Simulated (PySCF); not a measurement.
# C6H13As: results and run times by method

C6H13As (SMILES C[AsH]CC1CCC1) has 20 atoms, and is taken here as neutral and with spin multiplicity 1. An NMR calculation at the PBE0/pcSseg-1 level (208 basis functions) needed 34 s in PySCF, on 1 thread of an Arm Neoverse V2. Every run below took under a minute.

Neighbour distances: C–As 1.97 to 1.98 Å, C–C 1.51 to 1.55 Å, As–H 1.53 Å, C–H 1.10 Å. NMR calculations, run with PySCF 2.14.0 (with in-house routines). Settings: pcSseg-1 (208 functions); density fitting. Each one ran with 1 thread of an Arm Neoverse V2.
- PBE0 (continuum solvent, methanol): 34 s; mean C shielding 158.9 ppm, mean H shielding 29.56 ppm, HOMO–LUMO gap 7.58 eV
- ωB97X-D: 40 s; mean C shielding 159.2 ppm, mean H shielding 29.79 ppm, HOMO–LUMO gap 11.00 eV

No ratio is drawn from the two times, since the runs differ in settings.

Each time is the wall time of a single run on a shared host, where other jobs can slow it. Results belong to these settings; their convergence is not shown here.
